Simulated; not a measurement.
# Timings for BH2OClF2: BLYP and r²SCAN

BH2OClF2 has 7 atoms, and is taken here as neutral and with spin multiplicity 1. A geometry optimisation at the r²SCAN/def2-SVP level (84 basis functions) took 22 s, on 2 threads of an Arm Neoverse V1. Every run below took under a minute.

Neighbour distances at the start include: B–Cl 1.83 Å, B–F 1.32 Å, B–O 1.34 Å, F–H 0.93 Å. No bond of normal length joins BHOClF and HF, which come within 2.52 Å. Geometry optimisation, computed with an electronic-structure code. Settings: def2-SVP (84 functions). r²SCAN took 22 s on 2 threads of an Arm Neoverse V1. Result: energy −760.78065 hartree, dipole 0.89 D.

Neighbour distances at the start include: B–Cl 1.77 Å, B–F 1.34 Å, B–O 1.39 Å, F–H 0.93 Å. No bond of normal length joins BHOClF and HF, which come within 2.21 Å. Geometry optimisation, computed with an electronic-structure code. Settings: def2-SVP (84 functions). BLYP took 15 s on 2 threads of an Arm Neoverse V1. Result: energy −760.89359 hartree, dipole 2.67 D.

The r²SCAN run was launched with `dft run input.yaml --threads 2 --pin off --max-ram 3072MiB --backend cpu --events-out ev --progress --plain --runs-dir out`.

Each time is the wall time of a single run on a shared host, where other jobs can slow it. The program was a development build of December 2026, and later builds may differ in speed. Unless noted, its times include a search for a lower state from other starts. The results hold for the settings shown, and need not be converged.
